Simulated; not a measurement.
# AlSi2H2F2: results and run times by method

AlSi2H2F2 has 7 atoms, and is taken here as neutral and with spin multiplicity 2. A run at the r²SCAN-D4/def2-SVP level (92 basis functions) finished in 5.4 s, on 2 threads of an Intel Xeon Platinum 8259CL (Cascade Lake). Every run below took under ten seconds.

Neighbour distances include: Si–Si 2.26 Å, Al–Si 2.49 Å, Al–F 1.68 Å, Si–H 1.49 Å. Single points, computed with an electronic-structure code. Settings: unrestricted. Each one ran with 2 threads of an Intel Xeon Platinum 8259CL (Cascade Lake).
- r²SCAN-D4 (def2-SVP, 92 functions; no search from other starts): 5.4 s; energy −1021.74176 hartree
- HF (STO-3G, 39 functions): 2.3 s; energy −1007.37050 hartree

No ratio is drawn from the two times, since the runs differ in settings.

The r²SCAN-D4/def2-SVP run was launched with `dft run input.yaml --threads 2 --pin off --max-ram 4350MiB --events-out events.jsonl --progress --plain --runs-dir runs`.

Times are wall-clock times, each measured once on a shared host, where other jobs can slow it. The program was a development build of December 2026, and later builds may differ in speed. Unless noted, its times include a search for a lower state from other starts. The results hold for the settings shown, and need not be converged.
